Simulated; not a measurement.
# What PBE and PBE0 cost for Ni2H

Ni2H has 3 atoms, and is taken here with a charge of −1 and with spin multiplicity 1. A run at the PBE0-D4/def2-TZVPD level (105 basis functions) needed 6.0 s, on 4 threads of an Arm Neoverse N1. Every run below took under ten seconds.

Neighbour distances: Ni–Ni 2.18 Å, Ni–H 1.56 Å. Single points, run with an electronic-structure code. Settings: def2-TZVPD (105 functions). Each run used 4 threads of an Arm Neoverse N1.

| Method | Energy (hartree) | HOMO–LUMO gap (eV) | Wall time | Notes |
| --- | --- | --- | --- | --- |
| PBE-D4 | −3016.79424 | 0.05 | 1.4 s | no search from other starts; started from an earlier run |
| r²SCAN-D4 | −3017.19379 | 0.31 | 4.0 s | no search from other starts; started from an earlier run |
| PBE0-D4 | −3016.69446 | 1.71 | 6.0 s |  |

No ratio to PBE-D4 is drawn for r²SCAN-D4 or PBE0-D4, because of different settings or a start from an earlier run. The highest filled level lies above zero in at least one run, where the extra charge is then held only by the finite basis.

The PBE0-D4 run was launched with `dft run in.yaml --threads 4 --pin off --events-out ev --progress --plain --max-ram 3916MiB`.

Each time is the wall time of a single run on a host shared with other jobs, which makes it rough. The times of the program are those of a development build of December 2026. Unless noted, its times include a search for a lower state from other starts. The results hold for the settings shown, and need not be converged.
